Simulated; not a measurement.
How long does CCSD(T) take for Ga3?

Ga3 has 3 atoms, and is taken here with a charge of +1 and with spin multiplicity 1. A run at the CCSD(T)/def2-TZVPP level (144 basis functions) needed 54 s, on 4 threads of an Arm Neoverse V1, building on an earlier run. Every run below took under a minute.

Neighbour distances: Ga–Ga 2.57 Å. Single points, computed with an electronic-structure code. Settings: no search from other starts. Each one ran with 4 threads of an Arm Neoverse V1.

Method      Basis                       Energy (hartree)  Correlation energy (hartree)  HOMO–LUMO gap (eV)  Wall time  Notes
PBE-D4      def2-TZVP (144 functions)   −5773.43352       –                             –                   1.4 s      started from an earlier run; also forces
r²SCAN-D4   def2-TZVP (144 functions)   −5774.24627       –                             0.09                3.0 s      started from an earlier run
HF          6-31G (81 functions)        −5768.49255       –                             5.19                0.75 s
HSE06-D4    def2-TZVP (144 functions)   −5773.53221       –                             0.57                2.3 s      started from an earlier run
PBE0-D4     def2-TZVP (144 functions)   −5773.53229       –                             1.30                2.3 s      started from an earlier run
r²SCANh-D4  def2-TZVP (144 functions)   −5774.21195       –                             0.62                3.8 s      started from an earlier run
PBE-QIDH    def2-TZVP (144 functions)   −5772.49610       –                             –                   3.7 s      27 frozen orbitals; started from an earlier run
MP2         def2-TZVP (144 functions)   −5770.09182       −0.61403                      –                   2.3 s      27 frozen orbitals; started from an earlier run
CCSD(T)     def2-TZVPP (144 functions)  −5770.11355       −0.63576                      –                   54 s       27 frozen orbitals; started from an earlier run

No ratio to PBE-D4/def2-TZVP is drawn for the higher levels, since the runs differ in settings.

The CCSD(T)/def2-TZVPP run was launched with:
    dft run in.yaml --threads 4 --pin off --events-out ev --progress --plain --max-ram 3916MiB

Times are wall-clock times, each measured once on a shared host, where other jobs can slow it. The program was a development build of December 2026, and later builds may differ in speed. Results belong to these settings; their convergence is not shown here.
